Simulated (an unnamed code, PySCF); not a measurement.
# C5H12P at 3 levels of theory: results, times and hardware

C5H12P (SMILES CC1C[P+]1(C)C) has 18 atoms, and is taken here with a charge of +1 and with spin multiplicity 1. An NMR calculation at the PBE0/pcSseg-1 level (169 basis functions) needed 21 s in PySCF, on 1 thread of an Arm Neoverse V1.

Neighbour distances: C–P 1.79 to 1.81 Å, C–C 1.51 to 1.53 Å, C–H 1.10 Å. NMR calculations, computed with PySCF 2.14.0 (with in-house routines). Settings: pcSseg-1 (169 functions); density fitting. Each one ran with 1 thread of an Arm Neoverse V1.
- KT2: 30 s; mean C shielding 169.8 ppm, mean H shielding 29.25 ppm, HOMO–LUMO gap 6.47 eV
- PBE0 (continuum solvent, chloroform): 21 s; mean C shielding 172.7 ppm, mean H shielding 29.38 ppm, HOMO–LUMO gap 8.70 eV

No cost ratio is given, since the runs differ in settings.

Another geometry was used too. Neighbour distances: C–P 1.80 to 1.82 Å, C–C 1.50 to 1.54 Å, C–H 1.08 to 1.09 Å. Single point, run with the unnamed code. Settings: def2-SVP (148 functions); no search from other starts. r²SCAN-D4 result: energy −538.45286 hartree.

The r²SCAN-D4/def2-SVP run was launched with `dft run input.yaml --threads 4 --pin off --max-ram 7830MiB --events-out events.jsonl --progress --plain --runs-dir runs`.

Times are wall-clock times, each measured once on a shared host, where other jobs can slow it. The unnamed code was a development build of December 2026. Results belong to these settings; their convergence is not shown here.
